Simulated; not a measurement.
# How long does CCSD(T) take for GeSiN2H7OCl?

GeSiN2H7OCl (SMILES [NH2][GeH2][O][SiH](N)Cl) has 13 atoms, and is taken here as neutral and with spin multiplicity 1. A run at the CCSD(T)/def2-TZVPP level (323 basis functions) needed 15 s, on one NVIDIA H100 GPU and 2 threads of an AMD EPYC 7R13 (Zen 3). Every run below took under a minute.

Neighbour distances include: Ge–O 1.80 Å, Ge–N 1.82 Å, Si–Cl 2.07 Å, Si–O 1.61 Å. Single points, computed with an electronic-structure code. Each one ran with one NVIDIA H100 GPU and 2 threads of an AMD EPYC 7R13 (Zen 3).

| Method | Basis | Energy (hartree) | Correlation energy (hartree) | HOMO–LUMO gap (eV) | Dipole (D) | Wall time | Notes |
| --- | --- | --- | --- | --- | --- | --- | --- |
| PBE-D4 | def2-TZVPP (323 functions) | −3015.06202 | – | 6.02 | 1.34 | 7.5 s | also forces |
| r²SCAN-D4 | def2-TZVPP (323 functions) | −3015.77065 | – | 6.76 | 1.41 | 7.0 s | also forces |
| PBE0-D4 | def2-TZVPP (323 functions) | −3015.19236 | – | 8.37 | – | 4.6 s |  |
| ωB97M-V | def2-TZVPP (323 functions) | −3015.70394 | – | 12.29 | 1.45 | 8.0 s | also forces |
| ωB97X-V | def2-TZVPP (323 functions) | −3015.56675 | – | 12.78 | – | 6.0 s |  |
| B2PLYP | def2-TZVPP (323 functions) | −3015.17758 | – | – | – | 6.5 s | 22 frozen orbitals |
| MP2 | def2-QZVPP (610 functions) | −3013.58891 | −1.57268 | – | – | 8.0 s | 22 frozen orbitals |
| CCSD(T) | def2-TZVPP (323 functions) | −3013.26359 | −1.32134 | – | – | 15 s | 22 frozen orbitals |

No ratio to PBE-D4/def2-TZVPP is drawn for the higher levels, because of different settings or a GPU on a shared host.

The CCSD(T)/def2-TZVPP run was launched with `dft run in.yaml --threads 2 --pin off --events-out ev --progress --plain --max-ram 32768MiB --backend cuda --devices 0, --max-vram 18GiB`.

Each time is the wall time of a single run on a host shared with other jobs, which makes it rough. Other jobs may have used the GPU too. The times of the program are those of a development build of December 2026. Unless noted, its times include a search for a lower state from other starts. Results belong to these settings; their convergence is not shown here.
